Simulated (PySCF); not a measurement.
# BSiNH5Cl3: results and run times by method

BSiNH5Cl3 has 11 atoms, and is taken here as neutral and with spin multiplicity 1. A run at the CCSD(T)/def2-SVP level (125 basis functions) took 53 s in PySCF, on 2 threads of an AMD EPYC 9R45 (Zen 5). Every run below took under five minutes.

Neighbour distances include: B–Cl 1.75 Å, Si–N 1.79 Å, B–N 1.50 Å, Cl–H 1.59 Å. The geometry comes from a search for a transition state. Single points, computed with PySCF 2.14.0. Settings: density fitting. Each one ran with 2 threads of an AMD EPYC 9R45 (Zen 5).

| Method | Basis | Energy (hartree) | Correlation energy (hartree) | HOMO–LUMO gap (eV) | Dipole (D) | Wall time | Notes |
| --- | --- | --- | --- | --- | --- | --- | --- |
| PBE-D4 | def2-TZVPP (300 functions) | −1752.09776 | – | 4.64 | 4.64 | 17 s |  |
| SVWN5 | def2-TZVPP (300 functions) | −1746.57334 | – | 4.54 | 4.66 | 13 s |  |
| r²SCAN-D4 | def2-TZVPP (300 functions) | −1752.75303 | – | 5.27 | 4.84 | 29 s |  |
| B3LYP-D4 | def2-TZVPP (300 functions) | −1753.00141 | – | 6.48 | 4.91 | 13 s |  |
| PBE0-D4 | def2-TZVPP (300 functions) | −1752.24550 | – | 6.95 | 4.93 | 12 s |  |
| ωB97M-V | def2-TZVPP (300 functions) | −1752.78396 | – | 11.33 | 5.00 | 75 s |  |
| PBE-QIDH | def2-TZVPP (300 functions) | −1751.89137 | – | – | – | 13 s | 22 frozen orbitals |
| MP2 | def2-TZVPP (300 functions) | −1750.70618 | −1.03886 | – | – | 4.2 s | 22 frozen orbitals |
| CCSD(T) | def2-SVP (125 functions) | −1749.87310 | −0.86945 | – | – | 53 s | 22 frozen orbitals |

With matching settings and hardware, ωB97M-V/def2-TZVPP took about 4.4 times as long as PBE-D4/def2-TZVPP, PBE-QIDH/def2-TZVPP about 0.77 times and MP2/def2-TZVPP about 0.25 times. A ratio under one can come from fewer iterations or a quieter host. No ratio to PBE-D4/def2-TZVPP is drawn for CCSD(T)/def2-SVP, since the runs differ in settings.

The CCSD(T)/def2-SVP run was launched with `python input.py`.

Each time is the wall time of a single run on a shared host, where other jobs can slow it. The results hold for the settings shown, and need not be converged.
